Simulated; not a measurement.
How long does r²SCAN take for AuIn?

The system is a crystal of composition AuIn. A run at the r²SCAN level (2 atoms, 16×16×16 k mesh) needed 49 s, on 1 thread of an Arm Neoverse V2.

Cell: 2 atoms, space group Fm-3m, edges of 4.069 Å, angles of 60°, 23.82 Å³ per atom. Single points with forces, stress, bands on a path, DOS, Bader charges, populations and fields on a grid, run with an electronic-structure code. Settings: a 16×16×16 k mesh; no spin polarisation. Each run used 1 thread of an Arm Neoverse V2.

Method  Basis        Gap (eV)  Pressure (GPa)  Wall time
PBE     PAW, 420 eV  none      0.0             25 s
r²SCAN  PAW, 500 eV  none      −2.7            49 s

No cost ratio is given, since the runs differ in settings.

The r²SCAN run was launched with:
    dft run input.yaml --threads 1 --pin off --max-ram 2048MiB --backend cpu --events-out ev --progress --plain --runs-dir out

Times are wall-clock times, each measured once on a host shared with other jobs, which makes it rough. The program was a development build of December 2026, and later builds may differ in speed. The results hold for the settings shown, and need not be converged.
